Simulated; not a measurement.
# GeH3I at 8 levels of theory: results, times and hardware

GeH3I has 5 atoms, and is taken here with a charge of +1 and with spin multiplicity 2. A run at the CCSD(T)/def2-TZVPP level (140 basis functions) took 42 s, on 4 threads of an Intel Xeon Platinum 8488C (Sapphire Rapids). Every run below took under five minutes.

Neighbour distances: Ge–I 2.51 Å, Ge–H 1.53 Å. Single points, run with an electronic-structure code. Settings: unrestricted; core potential. Hardware for each run: 4 threads of an Intel Xeon Platinum 8488C (Sapphire Rapids).

| Method | Basis | Energy (hartree) | Correlation energy (hartree) | Wall time | Notes |
| --- | --- | --- | --- | --- | --- |
| PBE-D4 | def2-TZVPP (140 functions) | −2375.85451 | – | 14 s |  |
| r²SCAN-D4 | def2-TZVPP (140 functions) | −2376.29011 | – | 21 s |  |
| B3LYP-D4 | def2-TZVPP (140 functions) | −2376.33363 | – | 20 s |  |
| PBE0-D4 | def2-TZVPP (140 functions) | −2375.93457 | – | 16 s |  |
| ωB97M-V | def2-TZVPP (140 functions) | −2376.03722 | – | 93 s |  |
| B2PLYP | def2-TZVPP (140 functions) | −2375.64232 | – | 14 s | 13 frozen orbitals |
| MP2 | def2-QZVPP (261 functions) | −2374.67978 | −1.15467 | 42 s | 13 frozen orbitals |
| CCSD(T) | def2-TZVPP (140 functions) | −2374.21271 | −0.73227 | 42 s | 13 frozen orbitals |

No ratio to PBE-D4/def2-TZVPP is drawn for the higher levels, because of different settings or searches for a lower state.

The CCSD(T)/def2-TZVPP run was launched with `dft run in.yaml --threads 4 --pin off --events-out ev --progress --plain --max-ram 10444MiB`.

Times are wall-clock times, each measured once on a host shared with other jobs, which makes it rough. The program was a development build of December 2026, and later builds may differ in speed. Unless noted, its times include a search for a lower state from other starts. The results hold for the settings shown, and need not be converged.
